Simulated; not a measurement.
# C2H8AlClSi: results and run times by method

C2H8AlClSi (SMILES [SiH3][CH2][AlH][CH2]Cl) has 13 atoms, and is taken here as neutral and with spin multiplicity 1. A geometry optimisation at the B3LYP-D4/def2-SVP level (122 basis functions) finished in 1.9 min, on 2 threads of an Arm Neoverse V1. Every run below took under ten minutes.

Neighbour distances at the start include: C–Cl 1.71 Å, Si–C 1.80 Å, Al–C 1.97 to 2.01 Å, Si–H 1.46 to 1.52 Å. Geometry optimisations, computed with an electronic-structure code. Settings: def2-SVP (122 functions).

| Method | Energy (hartree) | Dipole (D) | Wall time | Hardware |
| --- | --- | --- | --- | --- |
| PBE-D4 | −1072.17393 | 2.12 | 3.8 s | 4 threads, AMD EPYC 9R45 (Zen 5) |
| B3LYP-D4 | −1072.85284 | 0.84 | 1.9 min | 2 threads, Arm Neoverse V1 |
| BHLYP | −1072.72225 | 1.01 | 5.6 min | 2 threads, Intel Xeon at 2.5 GHz (Skylake/Cascade Lake) |

No ratio to PBE-D4 is drawn for B3LYP-D4 or BHLYP, since the runs differ in hardware and settings.

The B3LYP-D4 run was launched with `dft run input.yaml --threads 2 --pin off --max-ram 3072MiB --backend cpu --events-out ev --progress --plain --runs-dir out`.

Times are wall-clock times, each measured once on a host shared with other jobs, which makes it rough. The program was a development build of December 2026, and later builds may differ in speed. Unless noted, its times include a search for a lower state from other starts. Results belong to these settings; their convergence is not shown here.
